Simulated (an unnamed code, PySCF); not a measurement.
# PH3F: results and run times by method

PH3F (SMILES F[PH3+]) has 5 atoms, and is taken here with a charge of +1 and with spin multiplicity 1. A run at the full CI/STO-3G level (17 basis functions) needed 1.5 s in the unnamed code, on 1 thread of an Intel Xeon Platinum 8559C (Emerald Rapids).

Neighbour distances: P–F 1.56 Å, P–H 1.38 Å. Single points, run with the unnamed code. Settings: STO-3G (17 functions). Hardware for each run: 1 thread of an Intel Xeon Platinum 8559C (Emerald Rapids).

| Method | Energy (hartree) | Correlation energy (hartree) | Wall time | Notes |
| --- | --- | --- | --- | --- |
| PBE | −437.12351 | – | 0.52 s |  |
| SVWN5 | −435.42474 | – | 0.34 s |  |
| r²SCAN | −437.35418 | – | 1.1 s |  |
| HF | −436.44573 | – | 0.08 s |  |
| B3LYP | −437.39399 | – | 0.56 s |  |
| HSE06 | −437.18363 | – | 0.64 s |  |
| PBE0 | −437.19370 | – | 0.56 s |  |
| B2PLYP | −437.13537 | – | 0.66 s | 6 frozen orbitals |
| MP2 | −436.50681 | −0.06108 | 0.08 s | 6 frozen orbitals |
| RPA@PBE | −436.57887 | −0.15412 | 0.76 s | 6 frozen orbitals |
| CCSD(T) | −436.53401 | −0.08828 | 0.12 s | 6 frozen orbitals |
| CCSDT | −436.53450 | −0.08877 | 0.14 s | 6 frozen orbitals |
| CCSDT(Q) | −436.53454 | −0.08881 | 0.16 s | 6 frozen orbitals |
| CCSDTQ | −436.53453 | −0.08880 | 2.1 s | 6 frozen orbitals |
| full CI | −436.53452 | – | 1.5 s | 6 frozen orbitals |

No ratio to PBE is drawn for the higher levels, because of different settings or a very short run. CCSDTQ lies 0.52 millihartree below CCSD(T).

The geometry is the same as above. Single points, computed with PySCF 2.14.0. Settings: STO-3G (17 functions). Each one ran with 1 thread of an Arm Neoverse V1.

| Method | Energy (hartree) | Correlation energy (hartree) | HOMO–LUMO gap (eV) | Notes |
| --- | --- | --- | --- | --- |
| PBE | −437.12351 | – | 7.37 |  |
| r²SCAN | −437.35418 | – | 8.30 |  |
| PBE0 | −437.19370 | – | 10.97 |  |
| B2PLYP | −437.13537 | – | – | 6 frozen orbitals |
| MP2 | −436.50681 | −0.06108 | – | 6 frozen orbitals |
| CISD | −436.52964 | −0.08391 | – | 6 frozen orbitals |
| CCSD(T) | −436.53401 | −0.08828 | – | 6 frozen orbitals |
| CCSDT | −436.53450 | −0.08877 | – | 6 frozen orbitals |

No ratio to PBE is drawn for the higher levels, because of a very short run. CCSDT lies 0.49 millihartree below CCSD(T).

The full CI run was launched with `dft run run.yaml --threads 1 --pin off --max-ram 2610MiB --events-out events.jsonl --progress --plain --runs-dir runs`.

Each time is the wall time of a single run on a shared host, where other jobs can slow it. The times of the unnamed code are those of a development build of December 2026. Unless noted, its times include a search for a lower state from other starts. The results hold for the settings shown, and need not be converged.
